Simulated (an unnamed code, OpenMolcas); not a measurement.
# C4H6O4: results and run times by method

C4H6O4 has 14 atoms, and is taken here with a charge of −1 and with spin multiplicity 2. A run at the r²SCAN0-D3(BJ)/x2c-TZVPPall level (332 basis functions) finished in 5.5 s in the unnamed code, on one NVIDIA H100 GPU and 2 threads of an AMD EPYC 7R13 (Zen 3).

Neighbour distances: C–O 1.20 to 1.42 Å, C–C 1.54 Å, C–H 1.09 Å. Single point, run with OpenMolcas 26.06. Settings: 3-21G (84 functions); restricted open-shell; CCSD(T) (10 frozen orbitals). Result: energy −452.59364 hartree.

Another geometry was used too. Neighbour distances: C–O 1.20 to 1.42 Å, C–C 1.59 Å, C–H 1.09 to 1.19 Å. The geometry need not be a minimum. Single point, run with the unnamed code. Settings: x2c-TZVPPall (332 functions); unrestricted. r²SCAN0-D3(BJ) took 5.5 s on one NVIDIA H100 GPU and 2 threads of an AMD EPYC 7R13 (Zen 3). Result: energy −457.06318 hartree.

The r²SCAN0-D3(BJ)/x2c-TZVPPall run was launched with `dft run in.yaml --threads 2 --pin off --events-out ev --progress --plain --max-ram 32768MiB --backend cuda --devices 0, --max-vram 18GiB`.

Each time is the wall time of a single run on a host shared with other jobs, which makes it rough. Other jobs may have used the GPU too. The times of the unnamed code are those of a development build of December 2026. Unless noted, its times include a search for a lower state from other starts. Results belong to these settings; their convergence is not shown here.
